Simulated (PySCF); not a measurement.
# What BLYP and PBE0 cost for C3H4N2Na

C3H4N2Na has 10 atoms, and is taken here with a charge of +1 and with spin multiplicity 1. A run at the PBE0-D3(BJ)/def2-TZVP level (211 basis functions) took 15 s in PySCF, on 1 thread of an Arm Neoverse N1. Every run below took under a minute.

Neighbour distances include: Na–N 2.27 Å, N–N 1.34 Å, C–N 1.34 to 1.35 Å, C–C 1.38 to 1.40 Å. Single points, computed with PySCF 2.14.0 (with in-house routines). Settings: def2-TZVP (211 functions); density fitting. Each one ran with 1 thread of an Arm Neoverse N1.
- BLYP-D3(BJ): 31 s; energy −388.36370 hartree, HOMO–LUMO gap 4.06 eV
- PBE0-D3(BJ): 15 s; energy −388.06566 hartree, HOMO–LUMO gap 6.13 eV
- ωB97X-D3(BJ): 18 s; energy −388.52151 hartree, HOMO–LUMO gap 9.73 eV

With matching settings and hardware, PBE0-D3(BJ) took about 0.48 times as long as BLYP-D3(BJ). A ratio under one can come from fewer iterations or a quieter host.

Times are wall-clock times, each measured once on a shared host, where other jobs can slow it. Results belong to these settings; their convergence is not shown here.
